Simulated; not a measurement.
# What PBEsol and r²SCAN cost for Cs2CaBr4

The system is a crystal of composition Cs2CaBr4. A relaxation of cell and atoms at the r²SCAN+rVV10 level (7 atoms, 6×6×6 k mesh) needed 7.2 min, on 4 threads of an Arm Neoverse V1.

Starting cell: 7 atoms, space group R-3m, edges of 13.503 Å, angles of 24.7°, 54.14 Å³ per atom. Relaxation of cell and atoms, computed with an electronic-structure code. Further output: fields on a grid. Settings: plane waves to 500 eV with PAW; a 6×6×6 k mesh; no spin polarisation. r²SCAN+rVV10 took 7.2 min on 4 threads of an Arm Neoverse V1. Result: relaxed volume 39.81 Å³/atom, gap 4.34 eV.

Starting cell: 7 atoms, space group R-3m, edges of 15.470 Å, angles of 17.5°, 41.74 Å³ per atom. Relaxation of cell and atoms, computed with an electronic-structure code. Further output: fields on a grid. Settings: plane waves to 420 eV with PAW; a 6×6×6 k mesh; no spin polarisation. PBEsol took 3.7 min on 4 threads of an Arm Neoverse V1. Result: relaxed volume 54.14 Å³/atom, gap 3.61 eV.

The r²SCAN+rVV10 run was launched with `dft run input.yaml --threads 4 --pin off --max-ram 4608MiB --backend cpu --events-out ev --progress --plain --runs-dir out`.

Times are wall-clock times, each measured once on a shared host, where other jobs can slow it. The program was a development build of December 2026, and later builds may differ in speed. Gaps are read on the k mesh, which can miss the band edges. The results hold for the settings shown, and need not be converged.
